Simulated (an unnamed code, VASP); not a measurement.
# K3NaH4: results and run times by method

The system is a crystal of composition K3NaH4. A run at the HSE06 level (8 atoms, 4×4×4 k mesh) took 29 s in the unnamed code, on 4 threads of an AMD EPYC 9R45 (Zen 5).

Cell: 8 atoms, space group Pm-3m, edges of 5.496 Å, angles of 90°, 20.76 Å³ per atom. Single points with forces, stress and bands on a path, run with the unnamed code. Settings: no spin polarisation. Each run used 4 threads of an AMD EPYC 9R45 (Zen 5).
- PBE (plane waves to 420 eV with PAW; 6×6×6 mesh): 1.9 s; gap 2.22 eV, pressure 0.3 GPa
- r²SCAN (plane waves to 500 eV with PAW; 6×6×6 mesh): 3.1 s; gap 2.68 eV, pressure 0.0 GPa
- HSE06 (plane waves to 420 eV with PAW; 4×4×4 mesh): 29 s; gap 3.25 eV, pressure 0.1 GPa
- PBE0 (plane waves to 420 eV with PAW; 4×4×4 mesh): 28 s; gap 3.96 eV, pressure 0.1 GPa

No ratio to PBE is drawn for r²SCAN, HSE06 or PBE0, since the runs differ in settings.

Starting cell: 8 atoms, space group Pm-3m, edges of 5.446 Å, angles of 90°, 20.19 Å³ per atom. Relaxation of cell and atoms, run with VASP 6.6.1. Settings: plane waves to 550 eV with PAW (H, K_sv, Na_pv); a 4×4×4 k mesh; no spin polarisation. r²SCAN+rVV10 result: relaxed volume 20.33 Å³/atom, gap 2.62 eV.

r²SCAN+rVV10 includes a first relaxation with PBE.

The HSE06 run was launched with `dft run input.yaml --threads 4 --pin off --max-ram 5529MiB --backend cpu --events-out ev --progress --plain --runs-dir out`.

Each time is the wall time of a single run on a host shared with other jobs, which makes it rough. The unnamed code was a development build of December 2026, and later builds may differ in speed. Gaps are read on the k mesh, which can miss the band edges. The results hold for the settings shown, and need not be converged.
